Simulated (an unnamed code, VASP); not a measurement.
# Be2Si at 6 levels of theory: results, times and hardware

The system is a crystal of composition Be2Si. A run at the HSE06 level (3 atoms, 5×5×5 k mesh) took 21 s in the unnamed code, on 2 threads of an AMD EPYC 7571.

Cell: 3 atoms, space group Fm-3m, edges of 3.734 Å, angles of 60°, 12.27 Å³ per atom. Single points with forces and stress, computed with the unnamed code. Settings: no spin polarisation.

| Method | Basis | k mesh | Gap (eV) | Pressure (GPa) | Wall time | Hardware | Notes |
| --- | --- | --- | --- | --- | --- | --- | --- |
| LDA | PAW, 420 eV | 9×9×9 | none | −3.8 | 0.58 s | 2 threads, Intel Xeon Platinum 8259CL (Cascade Lake) |  |
| PBE | PAW, 420 eV | 9×9×9 | none | 0.2 | 0.73 s | 2 threads, Intel Xeon Platinum 8259CL (Cascade Lake) | also fields on a grid |
| r²SCAN | PAW, 500 eV | 5×5×5 | none | 0.1 | 3.8 s | 2 threads, AMD EPYC 7571 | also DOS and fields on a grid |
| HSE06 | PAW, 420 eV | 5×5×5 | none | −0.3 | 21 s | 2 threads, AMD EPYC 7571 | also DOS |
| PBE0 | PAW, 420 eV | 5×5×5 | none | −0.5 | 22 s | 2 threads, AMD EPYC 7571 | also DOS |

No ratio to PBE is drawn for r²SCAN, HSE06 or PBE0, since the runs differ in hardware and settings.

The cell is the same as above. Single points, computed with VASP 6.6.1. Settings: plane waves to 520 eV with PAW (Be, Si); a 5×5×5 k mesh; no spin polarisation.

| Method | Gap (eV) | Pressure (GPa) |
| --- | --- | --- |
| PBE | none | 0.2 |
| r²SCAN | none | 0.3 |
| PBE0 | none | −0.6 |

Starting cell: 3 atoms, space group Fm-3m, edges of 3.719 Å, angles of 60°, 12.13 Å³ per atom. Relaxation of cell and atoms, run with VASP 6.6.1. Settings: plane waves to 660 eV with PAW (Be, Si); an 8×8×8 k mesh; no spin polarisation. r²SCAN+rVV10 result: relaxed volume 12.27 Å³/atom, no gap.

The HSE06 run was launched with `dft run input.yaml --threads 2 --pin off --max-ram 5632MiB --backend cpu --events-out ev --progress --plain --runs-dir out`.

Times are wall-clock times, each measured once on a host shared with other jobs, which makes it rough. The unnamed code was a development build of December 2026, and later builds may differ in speed. The results hold for the settings shown, and need not be converged.
